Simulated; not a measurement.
# Timings for SrTi35O72: PBEsol and HSE06

The system is a supercell of composition SrTi35O72. A run at the HSE06 level (108 atoms, 1×1×1 shifted k mesh) needed 43 s, on one NVIDIA GB200 GPU and 8 threads of an Arm Neoverse V2.

Cell: 108 atoms, edges of 11.311, 11.311 and 9.548 Å, angles of 90°, 11.31 Å³ per atom. Single point with forces, populations and analysis of states, run with an electronic-structure code. Settings: plane waves to 420 eV with PAW; a 1×1×1 shifted k mesh; no spin polarisation; symmetry off. HSE06 took 43 s on one NVIDIA GB200 GPU and 8 threads of an Arm Neoverse V2. Result: gap 3.98 eV, largest force 0.469 eV/Å.

Starting cell: 108 atoms, edges of 11.311, 11.311 and 9.548 Å, angles of 90°, 11.31 Å³ per atom. Its atoms' positions may differ from those above. Relaxation of the atoms, computed with an electronic-structure code. Further output: populations. Settings: plane waves to 420 eV with PAW; a 1×1×1 shifted k mesh; no spin polarisation; symmetry off. PBEsol took 34 s on one NVIDIA GB200 GPU and 8 threads of an Arm Neoverse V2. Result: gap 2.24 eV.

The HSE06 run was launched with `dft run in.yaml --threads 8 --pin off --max-ram 118750MiB --runs-dir r --events-out ev --progress --plain --backend cuda --devices 0, --max-vram 170GiB`.

Each time is the wall time of a single run on a shared host, where other jobs can slow it. Other jobs may have used the GPU too. The program was a development build of December 2026, and later builds may differ in speed. Gaps lie between the cell's highest filled and lowest empty level on the k mesh. Results belong to these settings; their convergence is not shown here.
